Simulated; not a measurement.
# What PBE and r²SCAN cost for ScGa5

The system is a crystal of composition ScGa5. A run at the r²SCAN level (6 atoms, 12×12×6 k mesh) took 58 s, on 1 thread of an Arm Neoverse V2. Every run below took under five minutes.

Cell: 6 atoms, space group P6/mmm, edges of 4.572, 4.572 and 5.937 Å, angles of 90°, 90° and 120°, 17.91 Å³ per atom. Single points with forces and stress, run with an electronic-structure code. Settings: a 12×12×6 k mesh; no spin polarisation. Each one ran with 1 thread of an Arm Neoverse V2.

| Method | Basis | Gap (eV) | Pressure (GPa) | Largest force (eV/Å) | Wall time | Notes |
| --- | --- | --- | --- | --- | --- | --- |
| PBE | PAW, 420 eV | none | 0.0 | 0.002 | 89 s | also bands on a path, DOS, Bader charges, populations and fields on a grid |
| r²SCAN | PAW, 500 eV | none | −2.9 | 0.125 | 58 s |  |

No ratio is drawn from the two times, since the runs differ in settings.

The r²SCAN run was launched with `dft run input.yaml --threads 1 --pin off --max-ram 2560MiB --backend cpu --events-out ev --progress --plain --runs-dir out`.

Each time is the wall time of a single run on a shared host, where other jobs can slow it. The program was a development build of December 2026, and later builds may differ in speed. The results hold for the settings shown, and need not be converged.
